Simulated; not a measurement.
C3H14BNSi: results and run times by method

C3H14BNSi (SMILES [BH3-][N+](C)(C)[SiH2]C) has 20 atoms, and is taken here as neutral and with spin multiplicity 1. A run at the CCSD(T)/def2-SVP level (158 basis functions) took 39 s, on 4 threads of an Arm Neoverse V1. Every run below took under a minute.

Neighbour distances include: Si–N 1.84 Å, Si–C 1.86 Å, C–N 1.48 Å, B–N 1.65 Å. Single points, computed with an electronic-structure code. Hardware for each run: 4 threads of an Arm Neoverse V1.

Method   Basis                       Energy (hartree)  Correlation energy (hartree)  Wall time  Notes
MP2      def2-TZVPP (393 functions)  −490.93483        −1.02207                      12 s       10 frozen orbitals
CCSD(T)  def2-SVP (158 functions)    −490.53705        −0.94877                      39 s       10 frozen orbitals

No ratio is drawn from the two times, since the runs differ in settings.

Another geometry was used too. Neighbour distances include: Si–N 1.80 Å, Si–C 1.90 Å, C–N 1.46 Å, B–N 1.66 Å. Single point, computed with an electronic-structure code. Settings: def2-SVP (158 functions); no search from other starts. r²SCAN-D4 took 2.3 s on 4 threads of an Arm Neoverse V1. Result: energy −491.44972 hartree.

The CCSD(T)/def2-SVP run was launched with:
    dft run input.yaml --threads 4 --pin off --max-ram 7830MiB --events-out events.jsonl --progress --plain --runs-dir runs

Each time is the wall time of a single run on a shared host, where other jobs can slow it. The times of the program are those of a development build of December 2026. Unless noted, its times include a search for a lower state from other starts. Results belong to these settings; their convergence is not shown here.
